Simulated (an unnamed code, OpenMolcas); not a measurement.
# The cost of calculations on BHOF2

BHOF2 has 5 atoms, and is taken here with a charge of −1 and with spin multiplicity 2. A run at the CCSD(T)/6-31G level (38 basis functions) took 1.7 s in the unnamed code, on 1 thread of an Arm Neoverse V1.

Neighbour distances: B–F 1.32 to 1.33 Å, B–O 1.35 Å, O–H 0.96 Å. Single point, run with the unnamed code. Settings: 6-31G (38 functions); unrestricted. CCSD(T) (4 frozen orbitals) took 1.7 s on 1 thread of an Arm Neoverse V1. Result: energy −299.34230 hartree, correlation energy −0.42928 hartree.

Another geometry was used too. Neighbour distances: B–F 1.31 to 1.33 Å, B–O 1.32 Å, O–H 0.96 Å. Single point with forces, computed with OpenMolcas 26.06. Settings: ANO-XS-VDZP (61 functions); unrestricted; DKH2; O3LYP. Result: energy −300.51368 hartree.

The highest filled level lies above zero in at least one run, where the extra charge is then held only by the finite basis.

The CCSD(T)/6-31G run was launched with `dft run molecule.yaml --threads 1 --pin off --max-ram 3480MiB --events-out events.jsonl --progress --plain --runs-dir runs`.

Times are wall-clock times, each measured once on a shared host, where other jobs can slow it. The unnamed code was a development build of December 2026, and later builds may differ in speed. Unless noted, its times include a search for a lower state from other starts. Results belong to these settings; their convergence is not shown here.
